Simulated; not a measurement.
# C2H3AlS: results and run times by method

C2H3AlS has 7 atoms, and is taken here as neutral and with spin multiplicity 1. A run at the CCSD(T)/def2-TZVPP level (188 basis functions) took 36 s, on 2 threads of an Arm Neoverse V1. Every run below took under a minute.

Neighbour distances include: Al–S 2.18 Å, Al–C 1.90 Å, C–C 1.21 Å, S–H 1.34 Å. Single points, run with an electronic-structure code. Settings: def2-TZVPP (188 functions). Hardware for each run: 2 threads of an Arm Neoverse V1.

| Method | Energy (hartree) | Correlation energy (hartree) | HOMO–LUMO gap (eV) | Wall time | Notes |
| --- | --- | --- | --- | --- | --- |
| PBE-D4 | −718.26035 | – | – | 2.0 s |  |
| r²SCAN-D4 | −718.56978 | – | – | 4.1 s |  |
| B3LYP-D4 | −718.72583 | – | – | 2.7 s |  |
| PBE0-D4 | −718.32074 | – | 6.23 | 2.8 s |  |
| ωB97M-V | −718.60255 | – | – | 8.5 s |  |
| CCSD(T) | −717.59248 | −0.61295 | – | 36 s | 12 frozen orbitals |

On like hardware and at like settings, r²SCAN-D4 took about 2.0 times as long as PBE-D4, ωB97M-V about 4.2 times and CCSD(T) about 18 times.

The CCSD(T) run was launched with `dft run in.yaml --threads 2 --pin off --events-out ev --progress --plain --max-ram 4352MiB`.

Each time is the wall time of a single run on a shared host, where other jobs can slow it. The times of the program are those of a development build of December 2026. Unless noted, its times include a search for a lower state from other starts. The results hold for the settings shown, and need not be converged.
